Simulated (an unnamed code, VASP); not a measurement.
# Mg13O12: results and run times by method

The system is a supercell of composition Mg13O12 with a charge of +2 per cell. A run at the HSE06 level (25 atoms, 1×1×1 shifted k mesh) finished in 4.2 min in VASP, with 1 MPI rank on an Intel Xeon Platinum 8481C (Sapphire Rapids).

Cell: 25 atoms, edges of 5.960, 5.960 and 8.940 Å, angles of 60°, 8.98 Å³ per atom. Single points with forces and stress, computed with VASP 6.6.1. Settings: a 1×1×1 shifted k mesh; no spin polarisation; symmetry off. Each run used 1 MPI rank on an Intel Xeon Platinum 8481C (Sapphire Rapids).
- PBEsol (plane waves to 520 eV with PAW (Mg, O)): 60 s; largest force 0.055 eV/Å
- r²SCAN (plane waves to 580 eV with PAW (Mg, O); also fields on a grid): 4.0 min; largest force 0.111 eV/Å
- HSE06 (plane waves to 520 eV with PAW (Mg, O); PRECFOCK = Fast): 4.2 min; largest force 0.110 eV/Å

No ratio to PBEsol is drawn for r²SCAN or HSE06, because of different settings or possibly different loads on the hosts. The times of r²SCAN and HSE06 include a first step with PBE, which took 60 s and 56 s.

The cell is the same as above. Single points with forces, populations and analysis of states, run with the unnamed code. Settings: a 1×1×1 shifted k mesh; no spin polarisation; symmetry off.
- r²SCAN (plane waves to 500 eV with PAW): gap 6.24 eV, largest force 0.159 eV/Å
- HSE06 (plane waves to 420 eV with PAW): gap 7.25 eV, largest force 0.148 eV/Å

Each step of the HSE06 (VASP) run was launched with `mpirun -np 1 vasp_std > vasp.out`.

Times are wall-clock times, each measured once on a host shared with other jobs, which makes it rough. Gaps lie between the cell's highest filled and lowest empty level on the k mesh. The 1×1×1 mesh is coarse, and a denser one would cost more. Results belong to these settings; their convergence is not shown here.
